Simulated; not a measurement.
# Timings for AlNH3Cl: PBE and B3LYP

AlNH3Cl has 6 atoms, and is taken here as neutral and with spin multiplicity 1. A geometry optimisation at the B3LYP-D4/6-31G* level (59 basis functions) finished in 29 s, on 1 thread of an Arm Neoverse V1. Every run below took under a minute.

Neighbour distances at the start: Al–Cl 2.18 Å, N–H 1.02 to 1.04 Å. No bond of normal length joins AlCl and NH3, which come within 2.77 Å. Geometry optimisation, run with an electronic-structure code. Settings: 6-31G* (59 functions). B3LYP-D4 took 29 s on 1 thread of an Arm Neoverse V1. Result: energy −759.26631 hartree, dipole 5.56 D.

Neighbour distances at the start: Al–Cl 2.18 Å, N–H 1.03 to 1.04 Å. No bond of normal length joins AlCl and NH3, which come within 2.76 Å. Geometry optimisation, computed with an electronic-structure code. Settings: def2-SVP (65 functions). PBE took 35 s on 1 thread of an AMD EPYC 7R43 (Zen 3). Result: energy −758.57404 hartree, dipole 1.54 D.

The B3LYP-D4/6-31G* run was launched with `dft run input.yaml --threads 1 --pin off --max-ram 2048MiB --backend cpu --events-out ev --progress --plain --runs-dir out`.

Times are wall-clock times, each measured once on a host shared with other jobs, which makes it rough. The program was a development build of December 2026, and later builds may differ in speed. Unless noted, its times include a search for a lower state from other starts. The results hold for the settings shown, and need not be converged.
